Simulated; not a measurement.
# What BLYP and CCSD(T) cost for CH5InSn

CH5InSn (SMILES [CH2]1[InH][SnH2]1) has 8 atoms, and is taken here as neutral and with spin multiplicity 1. A run at the CCSD(T)/def2-TZVPP level (201 basis functions) needed 3.7 min, on 2 threads of an Arm Neoverse V1. Every run below took under five minutes.

Neighbour distances include: In–Sn 2.73 Å, Sn–C 2.23 Å, In–C 2.15 Å, Sn–H 1.72 Å. Single points, run with an electronic-structure code. Settings: core potential. Each run used 2 threads of an Arm Neoverse V1.

| Method | Basis | Energy (hartree) | Correlation energy (hartree) | HOMO–LUMO gap (eV) | Dipole (D) | Wall time | Notes |
| --- | --- | --- | --- | --- | --- | --- | --- |
| BLYP-D4 | def2-TZVPP (201 functions) | −445.37254 | – | 1.87 | – | 4.2 s |  |
| revPBE-D4 | def2-TZVPP (201 functions) | −445.58923 | – | 2.00 | – | 3.4 s |  |
| B97M-V | def2-TZVPP (201 functions) | −445.49460 | – | 2.10 | – | 17 s |  |
| r²SCAN-D4 | def2-TZVPP (201 functions) | −445.61407 | – | 2.35 | 2.20 | 9.0 s | also forces |
| HF | def2-mTZVP (106 functions) | −443.24585 | – | – | – | 1.4 s |  |
| HSE06-D4 | def2-TZVPP (201 functions) | −445.43976 | – | 2.77 | – | 5.5 s |  |
| PBE0-D4 | def2-TZVPP (201 functions) | −445.44574 | – | 3.51 | – | 4.9 s |  |
| ωB97X-V | def2-TZVPP (201 functions) | −445.43183 | – | 7.27 | – | 15 s |  |
| B2PLYP | def2-TZVPP (201 functions) | −445.01844 | – | – | – | 11 s | 9 frozen orbitals |
| MP2 | def2-QZVPP (371 functions) | −444.48297 | −1.21252 | – | – | 31 s | 9 frozen orbitals |
| RPA@PBE | def2-TZVPP (201 functions) | −444.41589 | −1.20458 | – | – | 11 s | 9 frozen orbitals |
| CCSD(T) | def2-TZVPP (201 functions) | −444.10561 | −0.83996 | – | – | 3.7 min | 9 frozen orbitals |

On like hardware and at like settings, B2PLYP/def2-TZVPP took about 2.5 times as long as BLYP-D4/def2-TZVPP, RPA@PBE/def2-TZVPP about 2.6 times and CCSD(T)/def2-TZVPP about 53 times. No ratio to BLYP-D4/def2-TZVPP is drawn for r²SCAN-D4/def2-TZVPP or MP2/def2-QZVPP, since the runs differ in settings.

The CCSD(T)/def2-TZVPP run was launched with `dft run in.yaml --threads 2 --pin off --events-out ev --progress --plain --max-ram 4352MiB`.

Times are wall-clock times, each measured once on a shared host, where other jobs can slow it. The program was a development build of December 2026, and later builds may differ in speed. Unless noted, its times include a search for a lower state from other starts. The results hold for the settings shown, and need not be converged.
